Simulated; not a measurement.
# The cost of calculations on C4Ta4

C4Ta4 has 8 atoms, and is taken here as neutral and with spin multiplicity 1. A run at the MP2/def2-TZVP level (284 basis functions) needed 50 s, on 4 threads of an Arm Neoverse V2, building on an earlier run. Every run below took under a minute.

Neighbour distances: Ta–Ta 2.74 to 2.97 Å, Ta–C 2.01 to 2.05 Å. Single points, run with an electronic-structure code. Settings: def2-TZVP (284 functions); no search from other starts; core potential; started from an earlier run. Each run used 4 threads of an Arm Neoverse V2.

| Method | Energy (hartree) | Correlation energy (hartree) | HOMO–LUMO gap (eV) | Dipole (D) | Wall time | Notes |
| --- | --- | --- | --- | --- | --- | --- |
| PBE-D4 | −380.40786 | – | – | – | 22 s |  |
| r²SCAN-D4 | −380.45046 | – | – | – | 29 s |  |
| HF | −376.72529 | – | 3.41 | – | 30 s |  |
| HSE06-D4 | −380.17238 | – | 0.06 | – | 18 s |  |
| PBE0-D4 | −380.17760 | – | 0.70 | 1.09 | 24 s | also forces |
| MP2 | −379.11125 | −2.38596 | – | – | 50 s | 4 frozen orbitals |

No ratio to PBE-D4 is drawn for the higher levels, because of different settings or a start from an earlier run.

The MP2 run was launched with `dft run in.yaml --threads 4 --pin off --events-out ev --progress --plain --max-ram 4787MiB`.

Each time is the wall time of a single run on a host shared with other jobs, which makes it rough. The program was a development build of December 2026, and later builds may differ in speed. Results belong to these settings; their convergence is not shown here.
